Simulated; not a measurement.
# Pd3Te at 2 levels of theory: results, times and hardware

The system is a crystal of composition Pd3Te. A run at the r²SCAN level (8 atoms, 8×8×6 k mesh) took 3.5 min, on 1 thread of an Intel Xeon 6975P-C (Granite Rapids). Every run below took under five minutes.

Cell: 8 atoms, space group Cmcm, edges of 4.745, 4.745 and 6.201 Å, angles of 90°, 90° and 81.3°, 17.25 Å³ per atom. Single points with forces, stress, bands on a path, DOS, Bader charges, populations and fields on a grid, computed with an electronic-structure code. Settings: an 8×8×6 k mesh; no spin polarisation. Each run used 1 thread of an Intel Xeon 6975P-C (Granite Rapids).

| Method | Basis | Gap (eV) | Pressure (GPa) | Largest force (eV/Å) | Wall time |
| --- | --- | --- | --- | --- | --- |
| PBE | PAW, 420 eV | none | 0.0 | 0.002 | 2.3 min |
| r²SCAN | PAW, 500 eV | none | −3.0 | 0.079 | 3.5 min |

No cost ratio is given, since the runs differ in settings.

The r²SCAN run was launched with `dft run input.yaml --threads 1 --pin off --max-ram 2560MiB --backend cpu --events-out ev --progress --plain --runs-dir out`.

Each time is the wall time of a single run on a shared host, where other jobs can slow it. The program was a development build of December 2026, and later builds may differ in speed. The results hold for the settings shown, and need not be converged.
